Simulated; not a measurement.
# Timings for CuCd7Te7Br2: PBE, PBE0 and more

CuCd7Te7Br2 has 17 atoms, and is taken here with a charge of −1 and with spin multiplicity 1. A run at the PBE0-D4/def2-SVP level (494 basis functions) finished in 11 s, on one NVIDIA H100 GPU and 2 threads of an AMD EPYC 7R13 (Zen 3).

Neighbour distances include: Cd–Te 2.70 to 3.27 Å, Cd–Cd 3.24 to 3.59 Å, Cd–Br 2.63 to 2.83 Å, Cu–Te 2.59 to 2.64 Å. Single points, computed with an electronic-structure code. Settings: def2-SVP (494 functions); no search from other starts; density fitting; core potential. Hardware for each run: one NVIDIA H100 GPU and 2 threads of an AMD EPYC 7R13 (Zen 3).
- PBE-D4 (started from an earlier run): 6.5 s; energy −9838.17330 hartree, HOMO–LUMO gap 1.31 eV
- HF (started from an earlier run): 8.5 s; energy −9820.54908 hartree, HOMO–LUMO gap 7.06 eV
- PBE0-D4: 11 s; energy −9838.43310 hartree, HOMO–LUMO gap 2.76 eV

No ratio to PBE-D4 is drawn for PBE0-D4, since the runs differ in settings.

The PBE0-D4 run was launched with `dft run in.yaml --threads 2 --pin off --events-out ev --progress --plain --max-ram 32768MiB --backend cuda --devices 0, --max-vram 18GiB`.

Each time is the wall time of a single run on a shared host, where other jobs can slow it. Other jobs may have used the GPU too. The times of the program are those of a development build of December 2026. The results hold for the settings shown, and need not be converged.
